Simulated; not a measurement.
# How long does HSE06 take for Al2O3?

The system is a crystal of composition Al2O3. A run at the HSE06 level (10 atoms, 8×8×5 k mesh) needed 13 min, on one NVIDIA GB300 GPU and 8 threads of an Arm Neoverse V2.

Cell: 10 atoms, space group C2/m, edges of 6.084, 6.084 and 5.635 Å, angles of 103.6°, 103.6° and 27.8°, 9.42 Å³ per atom. Single points with forces, bands on a path and populations, computed with an electronic-structure code. Settings: an 8×8×5 k mesh; no spin polarisation. Each run used one NVIDIA GB300 GPU and 8 threads of an Arm Neoverse V2.
- PBEsol (plane waves to 420 eV with PAW; also stress): 4.0 s; gap 4.56 eV, largest force 0.002 eV/Å
- r²SCAN (plane waves to 500 eV with PAW): 4.9 s; gap 5.50 eV, largest force 0.138 eV/Å
- HSE06 (plane waves to 420 eV with PAW): 13 min; gap 6.51 eV, largest force 0.153 eV/Å

No ratio to PBEsol is drawn for r²SCAN or HSE06, since the runs differ in settings. The gap is 1.95 eV wider with HSE06 than with PBEsol.

The HSE06 run was launched with `dft run in.yaml --threads 8 --pin off --max-ram 118750MiB --runs-dir r --events-out ev --progress --plain --backend cuda --devices 0,`.

Each time is the wall time of a single run on a shared host, where other jobs can slow it. Other jobs may have used the GPU too. The program was a development build of December 2026, and later builds may differ in speed. Gaps are read on the k mesh, which can miss the band edges. Results belong to these settings; their convergence is not shown here.
